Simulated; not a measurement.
The cost of calculations on CH4BNS

CH4BNS (SMILES NB1CS1) has 8 atoms, and is taken here as neutral and with spin multiplicity 1. A run at the CCSD(T)/def2-TZVPP level (191 basis functions) took 57 s, on 2 threads of an Arm Neoverse V1.

Neighbour distances include: C–S 1.87 Å, B–S 1.77 Å, B–N 1.38 Å, B–C 1.53 Å. Single points, run with an electronic-structure code. Each one ran with 2 threads of an Arm Neoverse V1.

Method      Basis                       Energy (hartree)  Correlation energy (hartree)  HOMO–LUMO gap (eV)  Dipole (D)  Wall time  Notes
LDA         def2-TZVPP (191 functions)  −515.94440        –                             4.95                –           1.4 s
BLYP-D4     def2-TZVPP (191 functions)  −518.37380        –                             4.89                –           2.5 s
B97M-V      def2-TZVPP (191 functions)  −518.31965        –                             5.54                –           10 s
r²SCAN-D4   def2-TZVPP (191 functions)  −518.31782        –                             5.58                2.86        5.5 s      also forces
HSE06-D4    def2-TZVPP (191 functions)  −518.11982        –                             6.31                –           3.7 s
PBE0-D4     def2-TZVPP (191 functions)  −518.13448        –                             7.08                –           3.4 s
r²SCAN0-D4  def2-TZVPP (191 functions)  −518.30108        –                             7.50                –           5.5 s
B2PLYP      def2-TZVPP (191 functions)  −518.18146        –                             –                   –           6.0 s      8 frozen orbitals
MP2         def2-QZVPP (361 functions)  −517.67632        −0.69583                      –                   –           24 s       8 frozen orbitals
RPA@PBE     def2-TZVPP (191 functions)  −517.98586        −1.06187                      –                   –           6.5 s      8 frozen orbitals
CCSD(T)     def2-TZVPP (191 functions)  −517.67596        −0.71199                      –                   –           57 s       8 frozen orbitals

With matching settings and hardware, B2PLYP/def2-TZVPP took about 4.3 times as long as LDA/def2-TZVPP, RPA@PBE/def2-TZVPP about 4.7 times and CCSD(T)/def2-TZVPP about 41 times. No ratio to LDA/def2-TZVPP is drawn for r²SCAN-D4/def2-TZVPP or MP2/def2-QZVPP, since the runs differ in settings.

The CCSD(T)/def2-TZVPP run was launched with:
    dft run in.yaml --threads 2 --pin off --events-out ev --progress --plain --max-ram 4352MiB

Each time is the wall time of a single run on a shared host, where other jobs can slow it. The times of the program are those of a development build of December 2026. Unless noted, its times include a search for a lower state from other starts. The results hold for the settings shown, and need not be converged.
